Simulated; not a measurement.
# The cost of calculations on La37O54

The system is a supercell of composition La37O54 with a charge of +1 per cell. A run at the HSE06 level (91 atoms, 1×1×1 k mesh) took 84 s, on one NVIDIA H100 GPU and 4 threads of an AMD EPYC 7R13 (Zen 3), building on an earlier run. Every run below took under five minutes.

Cell: 91 atoms, edges of 11.822, 11.822 and 12.376 Å, angles of 90°, 90° and 120°, 16.46 Å³ per atom. Single points with forces, run with an electronic-structure code. Settings: a 1×1×1 k mesh; spin-polarised; total moment held. Each one ran with one NVIDIA H100 GPU and 4 threads of an AMD EPYC 7R13 (Zen 3).
- PBE (plane waves to 420 eV with PAW (an earlier set); started from an earlier run): 3.4 s; gap 0.56 eV, largest force 0.017 eV/Å, net moment 2.00 μB
- r²SCAN (plane waves to 500 eV with PAW (an earlier set)): 7.0 s; gap 0.85 eV, largest force 0.099 eV/Å, net moment 2.00 μB
- HSE06 (plane waves to 420 eV with PAW (an earlier set); started from an earlier run; also populations, field gradients and analysis of states): 84 s; gap 1.26 eV, largest force 0.191 eV/Å, net moment 2.00 μB

No ratio to PBE is drawn for r²SCAN or HSE06, since the runs differ in settings. The gap is 0.70 eV wider with HSE06 than with PBE.

Each time is the wall time of a single run on a host shared with other jobs, which makes it rough. Other jobs may have used the GPU too. The program was a development build of December 2026, and later builds may differ in speed. With spin, its times can include a search for a lower state. Gaps lie between the cell's highest filled and lowest empty level on the k mesh. Results belong to these settings; their convergence is not shown here.
